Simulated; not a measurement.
C2H7NSn: results and run times by method

C2H7NSn (SMILES C[CH2][Sn][NH2]) has 11 atoms, and is taken here as neutral and with spin multiplicity 1. A run at the CCSD(T)/def2-TZVPP level (241 basis functions) finished in 3.0 min, on 4 threads of an Arm Neoverse V2. Every run below took under five minutes.

Neighbour distances include: Sn–N 2.02 Å, Sn–C 2.20 Å, C–C 1.53 Å, N–H 1.01 Å. Single points, run with an electronic-structure code. Settings: core potential. Each one ran with 4 threads of an Arm Neoverse V2.

Method        Basis                       Energy (hartree)  Correlation energy (hartree)  HOMO–LUMO gap (eV)  Dipole (D)  Wall time  Notes
LDA           def2-TZVPP (241 functions)  −347.98495        –                             2.48                –           1.3 s
BLYP-D4       def2-TZVPP (241 functions)  −349.44414        –                             2.51                –           2.2 s
B97M-V        def2-TZVPP (241 functions)  −349.52977        –                             2.76                –           9.0 s
r²SCAN-D4     def2-TZVPP (241 functions)  −349.53994        –                             2.87                0.77        4.9 s      also forces
CAM-B3LYP-D4  def2-TZVPP (241 functions)  −349.45814        –                             6.38                –           3.2 s
HSE06-D4      def2-TZVPP (241 functions)  −349.37754        –                             3.50                –           2.9 s
PBE0-D4       def2-TZVPP (241 functions)  −349.38761        –                             4.25                –           2.8 s
B2PLYP        def2-TZVPP (241 functions)  −349.21164        –                             –                   –           6.0 s      7 frozen orbitals
MP2           def2-QZVPP (463 functions)  −348.81525        −1.14058                      –                   –           22 s       7 frozen orbitals
RPA@PBE       def2-TZVPP (241 functions)  −349.00803        −1.39118                      –                   –           7.5 s      7 frozen orbitals
CCSD(T)       def2-TZVPP (241 functions)  −348.61455        −0.94838                      –                   –           3.0 min    7 frozen orbitals

With matching settings and hardware, B2PLYP/def2-TZVPP took about 4.6 times as long as LDA/def2-TZVPP, RPA@PBE/def2-TZVPP about 5.8 times and CCSD(T)/def2-TZVPP about 140 times. No ratio to LDA/def2-TZVPP is drawn for r²SCAN-D4/def2-TZVPP or MP2/def2-QZVPP, since the runs differ in settings.

The CCSD(T)/def2-TZVPP run was launched with:
    dft run in.yaml --threads 4 --pin off --events-out ev --progress --plain --max-ram 10444MiB

Each time is the wall time of a single run on a shared host, where other jobs can slow it. The program was a development build of December 2026, and later builds may differ in speed. Unless noted, its times include a search for a lower state from other starts. The results hold for the settings shown, and need not be converged.
